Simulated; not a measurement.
Timings for CH2Li2: PBE, CCSD(T) and more

CH2Li2 (SMILES [Li][CH2][Li]) has 5 atoms, and is taken here as neutral and with spin multiplicity 1. A run at the CCSD(T)/def2-TZVPP level (97 basis functions) finished in 1.0 s, on 2 threads of an AMD EPYC 9B45 (Zen 5). Every run below took under ten seconds.

Neighbour distances: Li–C 1.93 Å, C–H 1.11 Å. Single points, run with an electronic-structure code. Settings: def2-TZVPP (97 functions). Each run used 2 threads of an AMD EPYC 9B45 (Zen 5).

Method     Energy (hartree)  Correlation energy (hartree)  HOMO–LUMO gap (eV)  Wall time  Notes
PBE-D4     −54.18855         –                             –                   0.40 s
r²SCAN-D4  −54.25126         –                             –                   0.60 s
B3LYP-D4   −54.31280         –                             –                   0.40 s
PBE0-D4    −54.19772         –                             2.44                0.40 s
ωB97M-V    −54.24856         –                             –                   1.2 s
CCSD(T)    −54.16524         −0.31265                      –                   1.0 s      1 frozen orbital

On like hardware and at like settings, CCSD(T) took about 0.80 times as long as ωB97M-V. A ratio under one can come from fewer iterations or a quieter host.

The CCSD(T) run was launched with:
    dft run in.yaml --threads 2 --pin off --events-out ev --progress --plain --max-ram 4352MiB

Times are wall-clock times, each measured once on a shared host, where other jobs can slow it. The times of the program are those of a development build of December 2026. Unless noted, its times include a search for a lower state from other starts. Results belong to these settings; their convergence is not shown here.
